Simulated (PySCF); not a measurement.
# CH2NdO at 2 levels of theory: results, times and hardware

CH2NdO has 5 atoms, and is taken here with a charge of +3 and with spin multiplicity 1. A run at the B3LYP level (71 basis functions) needed 2.2 s in PySCF, on 2 threads of an Arm Neoverse V1, building on an earlier run. Every run below took under ten seconds.

Neighbour distances: Nd–O 2.14 Å, Nd–C 3.40 Å, C–O 1.27 Å, C–H 1.11 Å. Single points with forces, computed with PySCF 2.14.0. Settings: Nd lcecp-1-SVP with ECP49, O def2-SVP, C def2-SVP, H def2-SVP (71 functions); density fitting; 3 f electrons in the core, outside the multiplicity; started from an earlier run. Hardware for each run: 2 threads of an Arm Neoverse V1.
- B3LYP: 2.2 s; energy −147.08108 hartree, HOMO–LUMO gap 5.07 eV
- ωB97X: 2.8 s; energy −147.05094 hartree, HOMO–LUMO gap 10.39 eV

No ratio is drawn from the two times, because of a start from an earlier run.

The B3LYP run was launched with `OMP_NUM_THREADS=2 python run.py`.

Times are wall-clock times, each measured once on a shared host, where other jobs can slow it. The results hold for the settings shown, and need not be converged.
